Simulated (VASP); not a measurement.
AcC: results and run times by method

The system is a crystal of composition AcC. A run at the r²SCAN level (4 atoms, 10×10×6 k mesh) finished in 9.6 min in VASP, with 1 MPI rank on an Intel Xeon (Emerald Rapids). Every run below took under ten minutes.

Cell: 4 atoms, space group P6_3/mmc, edges of 3.969, 3.969 and 6.464 Å, angles of 90°, 90° and 120°, 22.05 Å³ per atom. Single points with forces and stress, computed with VASP 6.6.1. Settings: a 10×10×6 k mesh; no spin polarisation.

Method  Basis                Gap (eV)  Pressure (GPa)  Wall time  Hardware                                 Notes
LDA     PAW (Ac, C), 600 eV  none      −5.0            96 s       1 MPI rank, AMD EPYC (Zen 4)             also fields on a grid
PBEsol  PAW (Ac, C), 600 eV  none      −3.2            1.7 min    1 MPI rank, AMD EPYC (Zen 4)             also fields on a grid
r²SCAN  PAW (Ac, C), 800 eV  none      0.3             9.6 min    1 MPI rank, Intel Xeon (Emerald Rapids)

No ratio to LDA is drawn for r²SCAN, since the runs differ in hardware and settings. The time of r²SCAN includes a first step with PBE, which took 2.5 min.

Each step of the r²SCAN run was launched with:
    mpirun -np 1 vasp_std > vasp.out

Times are wall-clock times, each measured once on a host shared with other jobs, which makes it rough. The results hold for the settings shown, and need not be converged.
